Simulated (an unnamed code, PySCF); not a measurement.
# CH7ClSi2 at 2 levels of theory: results, times and hardware

CH7ClSi2 (SMILES [SiH3]C[SiH2]Cl) has 11 atoms, and is taken here as neutral and with spin multiplicity 3, which need not be its ground state. A run at the B2PLYP/6-311+G** level (154 basis functions) finished in 4.2 min in PySCF, on 1 thread of an Arm Neoverse N1.

Neighbour distances: Si–Cl 2.09 Å, Si–C 1.87 to 1.89 Å, Si–H 1.49 Å, C–H 1.10 to 1.11 Å. Single point, run with the unnamed code. Settings: def2-TZVPD (232 functions); unrestricted; PBE0. Result: energy −1080.89985 hartree.

Another geometry was used too. Neighbour distances: Si–Cl 2.06 Å, Si–C 1.86 to 1.88 Å, Si–H 1.48 to 1.49 Å, C–H 1.10 Å. Single point, run with PySCF 2.14.0. Settings: 6-311+G** (154 functions); unrestricted. B2PLYP (16 frozen orbitals) took 4.2 min on 1 thread of an Arm Neoverse N1. Result: energy −1080.86797 hartree.

The B2PLYP/6-311+G** run was launched with `OMP_NUM_THREADS=1 python job.py`.

Times are wall-clock times, each measured once on a host shared with other jobs, which makes it rough. Results belong to these settings; their convergence is not shown here.
